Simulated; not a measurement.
Timings for CH4NNaSi: r²SCAN and PBE0

CH4NNaSi has 8 atoms, and is taken here as neutral and with spin multiplicity 3, which need not be its ground state. A run at the PBE0/def2-TZVPD level (188 basis functions) needed 28 s, on 2 threads of an Arm Neoverse V1. Every run below took under a minute.

Neighbour distances include: Na–Si 2.74 Å, Si–N 1.65 Å, Si–C 1.75 Å, Na–N 2.23 Å. Single point, computed with an electronic-structure code. Settings: def2-TZVPD (188 functions); unrestricted. PBE0 took 28 s on 2 threads of an Arm Neoverse V1. Result: energy −546.65323 hartree.

Another geometry was used too. Neighbour distances include: Na–Si 2.83 Å, Si–N 1.64 Å, Si–C 1.82 Å, Na–N 2.27 Å. Single point, computed with an electronic-structure code. Settings: def2-SVP (81 functions); unrestricted; no search from other starts. r²SCAN-D4 took 4.8 s on 2 threads of an Arm Neoverse V1. Result: energy −546.59450 hartree.

The PBE0/def2-TZVPD run was launched with:
    dft run input.yaml --threads 2 --pin off --max-ram 4350MiB --events-out events.jsonl --progress --plain --runs-dir runs

Each time is the wall time of a single run on a shared host, where other jobs can slow it. The times of the program are those of a development build of December 2026. Unless noted, its times include a search for a lower state from other starts. The results hold for the settings shown, and need not be converged.
